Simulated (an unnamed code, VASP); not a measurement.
# What r²SCAN cost for GeSiS4

The system is a crystal of composition GeSiS4. A relaxation of cell and atoms at the r²SCAN+rVV10 level (6 atoms, 6×6×6 k mesh) took 84 s in the unnamed code, on 2 threads of an Intel Xeon Platinum 8488C (Sapphire Rapids).

Starting cell: 6 atoms, space group I-4, edges of 5.893 Å, angles of 123.8°, 123.8° and 83.6°, 22.60 Å³ per atom. Relaxation of cell and atoms, computed with the unnamed code. Further output: fields on a grid. Settings: plane waves to 500 eV with PAW; a 6×6×6 k mesh; no spin polarisation. r²SCAN+rVV10 took 84 s on 2 threads of an Intel Xeon Platinum 8488C (Sapphire Rapids). Result: relaxed volume 22.49 Å³/atom, gap 2.70 eV.

The cell is the same as at the start above. Single point with forces and stress, computed with VASP 6.6.1. Settings: plane waves to 500 eV with PAW (Ge_d, S, Si); a 6×6×6 k mesh; no spin polarisation; PBEsol. Result: gap 2.28 eV, pressure −0.2 GPa, largest force 0.025 eV/Å.

The r²SCAN+rVV10 run was launched with `dft run input.yaml --threads 2 --pin off --max-ram 2211MiB --backend cpu --events-out ev --progress --plain --runs-dir out`.

Each time is the wall time of a single run on a shared host, where other jobs can slow it. The unnamed code was a development build of December 2026, and later builds may differ in speed. Gaps are read on the k mesh, which can miss the band edges. Results belong to these settings; their convergence is not shown here.
